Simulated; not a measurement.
# How long does HSE06 take for B32N31F?

The system is a supercell of composition B32N31F with a charge of −1 per cell. A run at the HSE06 level (64 atoms, 1×1×1 shifted k mesh) finished in 15 s, on one NVIDIA H100 GPU and 4 threads of an AMD EPYC 7R13 (Zen 3). Every run below took under a minute.

Cell: 64 atoms, edges of 7.212 Å, angles of 90°, 5.86 Å³ per atom. Single points with forces, populations and analysis of states, run with an electronic-structure code. Settings: a 1×1×1 shifted k mesh; spin-polarised; symmetry off. Each one ran with one NVIDIA H100 GPU and 4 threads of an AMD EPYC 7R13 (Zen 3).
- r²SCAN (plane waves to 500 eV with PAW; also fields on a grid): 5.2 s; gap 1.30 eV, largest force 0.357 eV/Å, net moment 1.00 μB
- HSE06 (plane waves to 420 eV with PAW): 15 s; gap 1.70 eV, largest force 0.473 eV/Å, net moment 1.00 μB

No cost ratio is given, since the runs differ in settings. At one k point in this cell, the results of HSE06 may be off.

The HSE06 run was launched with `dft run in.yaml --threads 4 --pin off --max-ram 42750MiB --runs-dir r --events-out ev --progress --plain --backend cuda --devices 0, --max-vram 37GiB`.

Times are wall-clock times, each measured once on a host shared with other jobs, which makes it rough. Other jobs may have used the GPU too. The times of the program are those of a development build of December 2026. With spin, its times can include a search for a lower state. Gaps lie between the cell's highest filled and lowest empty level on the k mesh. The 1×1×1 mesh is coarse, and a denser one would cost more. Some runs may not have reached the lowest state. The results hold for the settings shown, and need not be converged.
